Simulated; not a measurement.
Timings for C4H16N4Ti: PBE and PBE0

C4H16N4Ti has 25 atoms, and is taken here with a charge of −1 and with spin multiplicity 2. A run at the PBE0-D4/def2-TZVP level (389 basis functions) took 2.7 min, on 4 threads of an Arm Neoverse V2. Every run below took under five minutes.

Neighbour distances include: Ti–N 1.90 to 1.91 Å, Ti–C 2.81 to 2.82 Å, C–N 1.44 to 1.45 Å, N–H 1.03 Å. Single points, run with an electronic-structure code. Settings: def2-TZVP (389 functions); unrestricted; no search from other starts. Each run used 4 threads of an Arm Neoverse V2.

Method   Energy (hartree)  Wall time  Notes
PBE-D4   −1230.07423       50 s       started from an earlier run
PBE0-D4  −1230.11618       2.7 min

No ratio is drawn from the two times, since the runs differ in settings. The highest filled level lies above zero in at least one run, where the extra charge is then held only by the finite basis.

The PBE0-D4 run was launched with:
    dft run in.yaml --threads 4 --pin off --events-out ev --progress --plain --max-ram 6963MiB

Each time is the wall time of a single run on a shared host, where other jobs can slow it. The times of the program are those of a development build of December 2026. Results belong to these settings; their convergence is not shown here.
